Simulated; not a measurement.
# MgHfRh2: results and run times by method

The system is a crystal of composition MgHfRh2. A relaxation of cell and atoms at the r²SCAN level (4 atoms, 12×12×12 k mesh) needed 2.5 min, on 1 thread of an Arm Neoverse V1. Every run below took under five minutes.

Starting cell: 4 atoms, space group Fm-3m, edges of 4.512 Å, angles of 60°, 16.24 Å³ per atom. Relaxations of cell and atoms, computed with an electronic-structure code. Settings: a 12×12×12 k mesh; no spin polarisation.

| Method | Basis | Relaxed volume (Å³/atom) | Gap (eV) | Wall time | Hardware |
| --- | --- | --- | --- | --- | --- |
| PBE | PAW, 420 eV | 16.21 | none | 42 s | 1 thread, Arm Neoverse V2 |
| r²SCAN | PAW, 500 eV | 15.84 | none | 2.5 min | 1 thread, Arm Neoverse V1 |

No ratio is drawn from the two times, since the runs differ in hardware and settings.

The r²SCAN run was launched with `dft run input.yaml --threads 1 --pin off --max-ram 2560MiB --backend cpu --events-out ev --progress --plain --runs-dir out`.

Each time is the wall time of a single run on a host shared with other jobs, which makes it rough. The times of the program are those of a development build of December 2026. The results hold for the settings shown, and need not be converged.
